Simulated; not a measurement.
# C3H2Li2: results and run times by method

C3H2Li2 has 7 atoms, and is taken here as neutral and with spin multiplicity 1. A run at the r²SCAN-D4/def2-SVP level (70 basis functions) needed 1.1 s, on 1 thread of an Intel Xeon 6975P-C (Granite Rapids). Every run below took under ten seconds.

Neighbour distances: C–C 1.23 to 1.45 Å, Li–C 1.83 to 2.15 Å, C–H 1.09 Å. Single points, computed with an electronic-structure code. Each run used 1 thread of an Intel Xeon 6975P-C (Granite Rapids).

| Method | Basis | Energy (hartree) | Wall time | Notes |
| --- | --- | --- | --- | --- |
| r²SCAN-D4 | def2-SVP (70 functions) | −130.30327 | 1.1 s | no search from other starts |
| HF | STO-3G (27 functions) | −127.93442 | 0.12 s |  |

No ratio is drawn from the two times, since the runs differ in settings.

The r²SCAN-D4/def2-SVP run was launched with `dft run input.yaml --threads 1 --pin off --max-ram 2610MiB --events-out events.jsonl --progress --plain --runs-dir runs`.

Each time is the wall time of a single run on a host shared with other jobs, which makes it rough. The times of the program are those of a development build of December 2026. Unless noted, its times include a search for a lower state from other starts. The results hold for the settings shown, and need not be converged.
